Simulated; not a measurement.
# How long does CCSD(T) take for CH4BClOS?

CH4BClOS (SMILES OC(Cl)BS) has 9 atoms, and is taken here as neutral and with spin multiplicity 1. A run at the CCSD(T)/def2-TZVPP level (233 basis functions) finished in 1.8 min, on 4 threads of an Arm Neoverse V1. Every run below took under five minutes.

Neighbour distances include: C–Cl 1.85 Å, B–S 1.77 Å, C–O 1.37 Å, B–C 1.57 Å. Single points, computed with an electronic-structure code. Each run used 4 threads of an Arm Neoverse V1.

| Method | Basis | Energy (hartree) | Correlation energy (hartree) | HOMO–LUMO gap (eV) | Dipole (D) | Wall time | Notes |
| --- | --- | --- | --- | --- | --- | --- | --- |
| LDA | def2-TZVPP (233 functions) | −995.03639 | – | 4.49 | – | 1.2 s |  |
| revPBE-D4 | def2-TZVPP (233 functions) | −998.90780 | – | 4.66 | – | 2.4 s |  |
| B97M-V | def2-TZVPP (233 functions) | −998.85035 | – | 5.30 | – | 9.0 s |  |
| r²SCAN-D4 | def2-TZVPP (233 functions) | −998.95027 | – | 5.16 | 2.67 | 5.5 s | also forces |
| HSE06-D4 | def2-TZVPP (233 functions) | −998.61346 | – | 6.03 | – | 3.6 s |  |
| PBE0-D4 | def2-TZVPP (233 functions) | −998.63634 | – | 6.81 | – | 3.7 s |  |
| r²SCANh-D4 | def2-TZVPP (233 functions) | −998.93962 | – | 5.96 | – | 6.0 s |  |
| PBE-QIDH | def2-TZVPP (233 functions) | −998.43898 | – | – | – | 6.0 s | 13 frozen orbitals |
| MP2 | def2-QZVPP (431 functions) | −997.85036 | −0.94639 | – | – | 30 s | 13 frozen orbitals |
| RPA@PBE | def2-TZVPP (233 functions) | −998.24892 | −1.43689 | – | – | 4.6 s | 13 frozen orbitals |
| CCSD(T) | def2-TZVPP (233 functions) | −997.83797 | −0.96406 | – | – | 1.8 min | 13 frozen orbitals |

On like hardware and at like settings, PBE-QIDH/def2-TZVPP took about 5.0 times as long as LDA/def2-TZVPP, RPA@PBE/def2-TZVPP about 3.8 times and CCSD(T)/def2-TZVPP about 92 times. No ratio to LDA/def2-TZVPP is drawn for r²SCAN-D4/def2-TZVPP or MP2/def2-QZVPP, since the runs differ in settings.

The CCSD(T)/def2-TZVPP run was launched with `dft run in.yaml --threads 4 --pin off --events-out ev --progress --plain --max-ram 10444MiB`.

Each time is the wall time of a single run on a host shared with other jobs, which makes it rough. The times of the program are those of a development build of December 2026. Unless noted, its times include a search for a lower state from other starts. Results belong to these settings; their convergence is not shown here.
